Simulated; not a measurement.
# Si2HOClF at 4 levels of theory: results, times and hardware

Si2HOClF (SMILES F[Si]O[SiH+]Cl) has 6 atoms, and is taken here with a charge of +1 and with spin multiplicity 1. A run at the MP2/def2-TZVPP level (202 basis functions) finished in 16 s, on 1 thread of an AMD EPYC (Zen 3).

Neighbour distances: Si–Cl 1.96 Å, Si–F 1.62 Å, Si–O 1.57 to 1.79 Å, Si–H 1.47 Å. Single points, computed with an electronic-structure code. Each one ran with 1 thread of an AMD EPYC (Zen 3).
- PBE0 (def2-TZVPD, 221 functions; also forces): 33 s; energy −1214.25625 hartree, HOMO–LUMO gap 5.29 eV
- MP2 (def2-TZVPP, 202 functions; 17 frozen orbitals): 16 s; energy −1213.11175 hartree, correlation energy −0.85378 hartree
- CCSD(T) (def2-SVP, 87 functions; 17 frozen orbitals): 14 s; energy −1212.35595 hartree, correlation energy −0.70095 hartree

No ratio to PBE0/def2-TZVPD is drawn for MP2/def2-TZVPP or CCSD(T)/def2-SVP, since the runs differ in settings.

Another geometry was used too. Neighbour distances: Si–Cl 1.93 Å, Si–F 1.60 Å, Si–O 1.56 to 1.72 Å, Si–H 1.44 Å. Single point, computed with an electronic-structure code. Settings: def2-SVP (87 functions); no search from other starts. r²SCAN-D4 took 4.8 s on 1 thread of an AMD EPYC (Zen 3). Result: energy −1214.06554 hartree, HOMO–LUMO gap 3.27 eV.

The MP2/def2-TZVPP run was launched with `dft run input.yaml --threads 1 --pin off --max-ram 2610MiB --events-out events.jsonl --progress --plain --runs-dir runs`.

Times are wall-clock times, each measured once on a shared host, where other jobs can slow it. The times of the program are those of a development build of December 2026. Unless noted, its times include a search for a lower state from other starts. The results hold for the settings shown, and need not be converged.
